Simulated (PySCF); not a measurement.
# The cost of calculations on C3H5CuF

C3H5CuF has 10 atoms, and is taken here with a charge of +1 and with spin multiplicity 1. A run at the ωB97X-D3(BJ)/def2-TZVP level (199 basis functions) took 13 s in PySCF, on 1 thread of an Arm Neoverse V1.

Neighbour distances include: Cu–F 2.25 Å, Cu–C 2.12 to 2.16 Å, C–F 1.41 Å, C–C 1.37 to 1.51 Å. Single points, run with PySCF 2.14.0 (with in-house routines). Settings: def2-TZVP (199 functions); density fitting. Hardware for each run: 1 thread of an Arm Neoverse V1.

| Method | Energy (hartree) | HOMO–LUMO gap (eV) | Wall time |
| --- | --- | --- | --- |
| BP86-D3(BJ) | −1857.76573 | 3.16 | 28 s |
| ωB97X-D3(BJ) | −1857.53896 | 10.54 | 13 s |

On like hardware and at like settings, ωB97X-D3(BJ) took about 0.46 times as long as BP86-D3(BJ). A ratio under one can come from fewer iterations or a quieter host.

Times are wall-clock times, each measured once on a host shared with other jobs, which makes it rough. The results hold for the settings shown, and need not be converged.
